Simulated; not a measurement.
# What PBE and CCSD(T) cost for MgHTeI

MgHTeI has 4 atoms, and is taken here as neutral and with spin multiplicity 1. A run at the CCSD(T)/def2-TZVPP level (146 basis functions) needed 30 s, on 2 threads of an Arm Neoverse V1.

Neighbour distances: Mg–I 2.54 Å, Mg–Te 2.61 Å, Te–H 1.66 Å. The geometry need not be a minimum. Single points, run with an electronic-structure code. Settings: def2-TZVPP (146 functions); core potential. Each one ran with 2 threads of an Arm Neoverse V1.

| Method | Energy (hartree) | Correlation energy (hartree) | HOMO–LUMO gap (eV) | Wall time | Notes |
| --- | --- | --- | --- | --- | --- |
| PBE-D4 | −766.38163 | – | – | 1.9 s |  |
| r²SCAN-D4 | −766.72267 | – | – | 4.4 s |  |
| B3LYP-D4 | −766.73815 | – | – | 2.5 s |  |
| PBE0-D4 | −766.44838 | – | 4.92 | 2.9 s |  |
| ωB97M-V | −766.46644 | – | – | 10 s |  |
| CCSD(T) | −765.11447 | −1.13167 | – | 30 s | 9 frozen orbitals |

At the same numerical settings on the same kind of machine, r²SCAN-D4 took about 2.3 times as long as PBE-D4, ωB97M-V about 5.3 times and CCSD(T) about 16 times.

The CCSD(T) run was launched with `dft run in.yaml --threads 2 --pin off --events-out ev --progress --plain --max-ram 4352MiB`.

Each time is the wall time of a single run on a shared host, where other jobs can slow it. The program was a development build of December 2026, and later builds may differ in speed. Unless noted, its times include a search for a lower state from other starts. The results hold for the settings shown, and need not be converged.
